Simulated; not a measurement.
# How long does PBE0 take for WNF3?

WNF3 has 5 atoms, and is taken here with a charge of +1 and with spin multiplicity 2. A run at the PBE0-D4/def2-TZVP level (164 basis functions) took 7.0 s, on 4 threads of an Arm Neoverse V2, building on an earlier run. Every run below took under a minute.

Neighbour distances: W–F 1.86 Å, W–N 1.65 Å. Single points, computed with an electronic-structure code. Settings: def2-TZVP (164 functions); unrestricted; no search from other starts; core potential; started from an earlier run. Each one ran with 4 threads of an Arm Neoverse V2.
- PBE-D4: 5.5 s; energy −421.00254 hartree
- r²SCAN-D4: 16 s; energy −421.17767 hartree
- PBE0-D4: 7.0 s; energy −420.91056 hartree

No ratio to PBE-D4 is drawn for r²SCAN-D4 or PBE0-D4, because of a start from an earlier run.

The PBE0-D4 run was launched with `dft run in.yaml --threads 4 --pin off --events-out ev --progress --plain --max-ram 3916MiB`.

Each time is the wall time of a single run on a shared host, where other jobs can slow it. The program was a development build of December 2026, and later builds may differ in speed. Results belong to these settings; their convergence is not shown here.
